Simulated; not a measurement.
# How long does CCSD(T) take for C4H3N3S?

C4H3N3S (SMILES N#Cc1cncn1S) has 11 atoms, and is taken here as neutral and with spin multiplicity 1. A run at the CCSD(T)/def2-SVP level (131 basis functions) took 40 s, on 2 threads of an Arm Neoverse V2. Every run below took under a minute.

Neighbour distances include: N–S 1.73 Å, C–N 1.18 to 1.40 Å, C–C 1.40 to 1.41 Å, S–H 1.37 Å. Single points, run with an electronic-structure code. Each run used 2 threads of an Arm Neoverse V2.
- MP2 (def2-TZVPP, 301 functions; 12 frozen orbitals): 15 s; energy −715.55372 hartree, correlation energy −1.37998 hartree
- CCSD(T) (def2-SVP, 131 functions; 12 frozen orbitals): 40 s; energy −714.87961 hartree, correlation energy −1.20343 hartree

No cost ratio is given, since the runs differ in settings.

Another geometry was used too. Neighbour distances include: N–S 1.71 Å, C–N 1.15 to 1.39 Å, C–C 1.38 to 1.40 Å, S–H 1.34 Å. Single point, computed with an electronic-structure code. Settings: def2-SVP (131 functions); no search from other starts. r²SCAN-D4 took 2.8 s on 2 threads of an Arm Neoverse V2. Result: energy −716.06717 hartree, HOMO–LUMO gap 4.58 eV.

The CCSD(T)/def2-SVP run was launched with `dft run input.yaml --threads 2 --pin off --max-ram 5220MiB --events-out events.jsonl --progress --plain --runs-dir runs`.

Each time is the wall time of a single run on a host shared with other jobs, which makes it rough. The program was a development build of December 2026, and later builds may differ in speed. Unless noted, its times include a search for a lower state from other starts. The results hold for the settings shown, and need not be converged.
